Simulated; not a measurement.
What PBE and RPA@PBE cost for TiN2

TiN2 has 3 atoms, and is taken here as neutral and with spin multiplicity 5, which need not be its ground state. A run at the RPA@PBE/def2-SVP level (59 basis functions) took 22 s, on 1 thread of an AMD EPYC 7R13 (Zen 3).

Neighbour distances: Ti–N 1.83 Å. Single points, run with an electronic-structure code. Settings: def2-SVP (59 functions); unrestricted. Each one ran with 1 thread of an AMD EPYC 7R13 (Zen 3).

Method    Energy (hartree)  Correlation energy (hartree)  Wall time  Notes
PBE       −958.19334        –                             19 s
r²SCAN    −958.44495        –                             45 s
HF        −956.92054        –                             25 s
B3LYP     −958.53571        –                             4.6 s
PBE0      −958.18786        –                             5.5 s
ωB97M-V   −958.41173        –                             20 s
PBE-QIDH  −957.89132        –                             19 s       11 frozen orbitals
RPA@PBE   −957.46822        −0.66281                      22 s       11 frozen orbitals

No ratio to PBE is drawn for the higher levels, because of searches for a lower state. ⟨S²⟩ of the unrestricted determinant reaches 6.70, against 6.00 for a pure spin state.

The RPA@PBE run was launched with:
    dft run in.yaml --threads 1 --pin off --events-out ev --progress --plain --max-ram 4096MiB --backend cpu

Times are wall-clock times, each measured once on a host shared with other jobs, which makes it rough. The times of the program are those of a development build of December 2026. Unless noted, its times include a search for a lower state from other starts. Results belong to these settings; their convergence is not shown here.
